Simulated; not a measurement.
# Ge2H7OF at 2 levels of theory: results, times and hardware

Ge2H7OF has 11 atoms, and is taken here as neutral and with spin multiplicity 1. A geometry optimisation at the PBE0/def2-SVP level (127 basis functions) took 50 s, on 4 threads of an Arm Neoverse V1. Every run below took under five minutes.

Neighbour distances at the start include: Ge–Ge 2.43 Å, Ge–O 1.79 Å, Ge–H 1.53 to 1.55 Å, F–H 0.92 Å. No bond of normal length joins Ge2H6O and HF, which come within 2.20 Å. Geometry optimisation, run with an electronic-structure code. Settings: def2-SVP (127 functions). PBE0 took 50 s on 4 threads of an Arm Neoverse V1. Result: energy −4331.94077 hartree, dipole 2.97 D.

Neighbour distances at the start include: Ge–Ge 2.46 Å, Ge–O 1.78 Å, Ge–H 1.52 to 1.54 Å, F–H 0.91 Å. No bond of normal length joins Ge2H6O and HF, which come within 2.20 Å. Geometry optimisation, run with an electronic-structure code. Settings: def2-SVP (127 functions). HF took 69 s on 2 threads of an Arm Neoverse V2. Result: energy −4328.46713 hartree, dipole 3.55 D.

The PBE0 run was launched with `dft run input.yaml --threads 4 --pin off --max-ram 5120MiB --backend cpu --events-out ev --progress --plain --runs-dir out`.

Each time is the wall time of a single run on a host shared with other jobs, which makes it rough. The times of the program are those of a development build of December 2026. Unless noted, its times include a search for a lower state from other starts. The results hold for the settings shown, and need not be converged.
